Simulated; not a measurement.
# Si2PH6F at 2 levels of theory: results, times and hardware

Si2PH6F has 10 atoms, and is taken here with a charge of +1 and with spin multiplicity 2. A run at the PBE0/def2-TZVPD level (223 basis functions) needed 17 s, on 2 threads of an Intel Xeon Platinum 8259CL (Cascade Lake). Every run below took under a minute.

Neighbour distances: Si–P 2.27 to 2.28 Å, Si–F 1.64 Å, P–H 1.44 Å, Si–H 1.50 to 1.51 Å. Single point, run with an electronic-structure code. Settings: def2-TZVPD (223 functions); unrestricted. PBE0 took 17 s on 2 threads of an Intel Xeon Platinum 8259CL (Cascade Lake). Result: energy −1023.09889 hartree.

Another geometry was used too. Neighbour distances: Si–P 2.24 to 2.25 Å, Si–F 1.60 Å, P–H 1.42 Å, Si–H 1.48 to 1.49 Å. Single point with forces, computed with an electronic-structure code. Settings: 6-31G* (80 functions); unrestricted. PBE-QIDH (16 frozen orbitals) took 12 s on 2 threads of an Arm Neoverse V1. Result: energy −1022.61657 hartree.

The PBE0/def2-TZVPD run was launched with `dft run input.yaml --threads 2 --pin off --max-ram 4350MiB --events-out events.jsonl --progress --plain --runs-dir runs`.

Each time is the wall time of a single run on a shared host, where other jobs can slow it. The times of the program are those of a development build of December 2026. Unless noted, its times include a search for a lower state from other starts. The results hold for the settings shown, and need not be converged.
